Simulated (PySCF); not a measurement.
# What BLYP and PBE0 cost for C2H10AlAsO

C2H10AlAsO (SMILES [H][As+]([H])(C)[AlH2-][O]C) has 15 atoms, and is taken here as neutral and with spin multiplicity 1. An NMR calculation at the PBE0/aug-cc-pVDZ level (222 basis functions) finished in 30 s in PySCF, on 1 thread of an Arm Neoverse V1.

Neighbour distances include: Al–As 2.62 Å, C–As 1.95 Å, Al–O 1.65 Å, C–O 1.40 Å. NMR calculations, computed with PySCF 2.14.0 (with in-house routines). Settings: density fitting. Each one ran with 1 thread of an Arm Neoverse V1.

| Method | Basis | Mean C shielding (ppm) | Mean H shielding (ppm) | HOMO–LUMO gap (eV) | Wall time | Notes |
| --- | --- | --- | --- | --- | --- | --- |
| BLYP | pcseg-1 (137 functions) | 160.8 | 28.56 | 4.12 | 20 s |  |
| PBE0 | aug-cc-pVDZ (222 functions) | 172.8 | 28.51 | 6.10 | 30 s | also field gradients |

No cost ratio is given, since the runs differ in settings.

Each time is the wall time of a single run on a host shared with other jobs, which makes it rough. Results belong to these settings; their convergence is not shown here.
